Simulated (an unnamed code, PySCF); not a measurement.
# C6H10 at 15 levels of theory: results, times and hardware

C6H10 (SMILES CC1=CCCC1) has 16 atoms, and is taken here as neutral and with spin multiplicity 1. A run at the CCSD(T)/def2-TZVPP level (326 basis functions) finished in 21 s in the unnamed code, on one NVIDIA H100 GPU and 2 threads of an AMD EPYC 7R13 (Zen 3).

Neighbour distances: C–C 1.33 to 1.54 Å, C–H 1.08 to 1.10 Å. Single points, computed with the unnamed code. Hardware for each run: one NVIDIA H100 GPU and 2 threads of an AMD EPYC 7R13 (Zen 3).

| Method | Basis | Energy (hartree) | Correlation energy (hartree) | HOMO–LUMO gap (eV) | Dipole (D) | Wall time | Notes |
| --- | --- | --- | --- | --- | --- | --- | --- |
| LDA | def2-TZVPP (326 functions) | −232.51662 | – | 5.13 | – | 11 s |  |
| BLYP-D4 | def2-TZVPP (326 functions) | −234.62375 | – | 5.21 | – | 14 s |  |
| B97M-V | def2-TZVPP (326 functions) | −234.74199 | – | 5.72 | – | 9.0 s |  |
| r²SCAN-D4 | def2-TZVPP (326 functions) | −234.58576 | – | 5.63 | 0.28 | 16 s | also forces |
| HSE06-D4 | def2-TZVPP (326 functions) | −234.43743 | – | 6.55 | – | 17 s |  |
| PBE0-D4 | def2-TZVPP (326 functions) | −234.45289 | – | 7.33 | – | 11 s |  |
| r²SCAN0-D4 | def2-TZVPP (326 functions) | −234.56870 | – | 7.59 | – | 17 s |  |
| PBE-QIDH | def2-TZVPP (326 functions) | −234.40940 | – | – | – | 14 s | 6 frozen orbitals |
| MP2 | def2-QZVPP (642 functions) | −234.18252 | −1.06916 | – | – | 20 s | 6 frozen orbitals |
| RPA@PBE | def2-TZVPP (326 functions) | −234.71772 | −1.66907 | – | – | 9.5 s | 6 frozen orbitals |
| CCSD(T) | def2-TZVPP (326 functions) | −234.20806 | −1.10516 | – | – | 21 s | 6 frozen orbitals |

No ratio to LDA/def2-TZVPP is drawn for the higher levels, because of different settings or a GPU on a shared host. A busy host probably lengthened these runs.

Another geometry was used too. Neighbour distances: C–C 1.32 to 1.54 Å, C–H 1.08 to 1.09 Å. Single points, computed with PySCF 2.14.0. Settings: 6-31G* (104 functions). Each one ran with 1 thread of an Intel Xeon at 2.7 GHz.

| Method | Energy (hartree) | Correlation energy (hartree) | HOMO–LUMO gap (eV) | Dipole (D) | Notes |
| --- | --- | --- | --- | --- | --- |
| PBE | −234.30178 | – | 5.30 | 0.26 |  |
| r²SCAN | −234.47991 | – | 5.71 | 0.27 |  |
| B3LYP | −234.63836 | – | 7.06 | 0.26 |  |
| B2PLYP | −234.33594 | – | – | – | 6 frozen orbitals |
| CCSD(T) | −233.86829 | −0.85615 | – | – | 6 frozen orbitals |

The CCSD(T)/def2-TZVPP run was launched with `dft run in.yaml --threads 2 --pin off --events-out ev --progress --plain --max-ram 32768MiB --backend cuda --devices 0, --max-vram 18GiB`.

Each time is the wall time of a single run on a shared host, where other jobs can slow it. Other jobs may have used the GPU too. The times of the unnamed code are those of a development build of December 2026. Unless noted, its times include a search for a lower state from other starts. Results belong to these settings; their convergence is not shown here.
